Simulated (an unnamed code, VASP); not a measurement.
# B32P33: results and run times by method

The system is a supercell of composition B32P33.

Cell: 65 atoms, edges of 9.040 Å, angles of 90°, 11.37 Å³ per atom. Single points with forces and populations, computed with the unnamed code. Settings: spin-polarised. Hardware for each run: one NVIDIA H100 GPU and 2 threads of an AMD EPYC 7R13 (Zen 3).

| Method | Basis | k mesh | Gap (eV) | Largest force (eV/Å) | Net moment (μB) | Wall time | Notes |
| --- | --- | --- | --- | --- | --- | --- | --- |
| PBE | PAW, 420 eV | 1×1×1 shifted | 0.36 | 0.091 | 1.00 | 17 s | symmetry off; also analysis of states |
| PBEsol | PAW, 420 eV | 2×2×2 shifted | 0.13 | 0.403 | 1.00 | 24 s | also stress |
| r²SCAN | PAW, 500 eV | 1×1×1 shifted | 0.63 | 0.603 | 1.00 | 43 s | symmetry off; also analysis of states |

No ratio to PBE is drawn for r²SCAN, since the runs differ in settings.

The cell is the same as above. Single points with forces, stress and populations, computed with VASP 6.6.1. Settings: plane waves to 420 eV with PAW (B, P); a 1×1×1 k mesh; spin-polarised.

| Method | Gap (eV) | Pressure (GPa) | Largest force (eV/Å) | Net moment (μB) | Hardware | Notes |
| --- | --- | --- | --- | --- | --- | --- |
| PBEsol | – | 5.7 | 0.948 | 0.00 | 1 MPI rank, Intel Xeon |  |
| HSE06 | 0.73 | 5.6 | 0.488 | 1.00 | 1 × NVIDIA H100 + 4 MPI ranks, AMD EPYC 7R13 (Zen 3) | PRECFOCK = Fast |

Each step of the HSE06 run was launched with `mpirun -np 4 vasp_gam > vasp.out`.

Each time is the wall time of a single run on a host shared with other jobs, which makes it rough. Other jobs may have used the GPU too. The unnamed code was a development build of December 2026, and later builds may differ in speed. With spin, its times can include a search for a lower state. Gaps lie between the cell's highest filled and lowest empty level on the k mesh. Results belong to these settings; their convergence is not shown here.
